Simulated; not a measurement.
The cost of calculations on CH4OSSi

CH4OSSi (SMILES O=CS[SiH3]) has 8 atoms, and is taken here as neutral and with spin multiplicity 1. A run at the CCSD(T)/def2-TZVPP level (202 basis functions) took 70 s, on 2 threads of an Arm Neoverse V1. Every run below took under five minutes.

Neighbour distances include: Si–S 2.16 Å, C–S 1.77 Å, C–O 1.20 Å, Si–H 1.48 Å. Single points, computed with an electronic-structure code. Each run used 2 threads of an Arm Neoverse V1.

Method      Basis                       Energy (hartree)  Correlation energy (hartree)  HOMO–LUMO gap (eV)  Dipole (D)  Wall time  Notes
BLYP-D4     def2-TZVPP (202 functions)  −803.48679        –                             4.32                –           2.4 s
revPBE-D4   def2-TZVPP (202 functions)  −803.35862        –                             4.32                –           2.4 s
B97M-V      def2-TZVPP (202 functions)  −803.30468        –                             5.03                –           12 s
r²SCAN-D4   def2-TZVPP (202 functions)  −803.39100        –                             4.79                1.05        6.0 s      also forces
HSE06-D4    def2-TZVPP (202 functions)  −803.09696        –                             6.04                –           3.8 s
PBE0-D4     def2-TZVPP (202 functions)  −803.11685        –                             6.82                –           3.4 s
r²SCAN0-D4  def2-TZVPP (202 functions)  −803.36228        –                             7.12                –           6.0 s
B2PLYP      def2-TZVPP (202 functions)  −803.17075        –                             –                   –           6.0 s      12 frozen orbitals
MP2         def2-QZVPP (374 functions)  −802.37491        −0.74368                      –                   –           20 s       12 frozen orbitals
RPA@PBE     def2-TZVPP (202 functions)  −802.69955        −1.15473                      –                   –           6.0 s      12 frozen orbitals
CCSD(T)     def2-TZVPP (202 functions)  −802.36600        −0.76016                      –                   –           70 s       12 frozen orbitals

With matching settings and hardware, B2PLYP/def2-TZVPP took about 2.5 times as long as BLYP-D4/def2-TZVPP, RPA@PBE/def2-TZVPP about 2.5 times and CCSD(T)/def2-TZVPP about 29 times. No ratio to BLYP-D4/def2-TZVPP is drawn for r²SCAN-D4/def2-TZVPP or MP2/def2-QZVPP, since the runs differ in settings.

The CCSD(T)/def2-TZVPP run was launched with:
    dft run in.yaml --threads 2 --pin off --events-out ev --progress --plain --max-ram 4352MiB

Each time is the wall time of a single run on a shared host, where other jobs can slow it. The program was a development build of December 2026, and later builds may differ in speed. Unless noted, its times include a search for a lower state from other starts. Results belong to these settings; their convergence is not shown here.
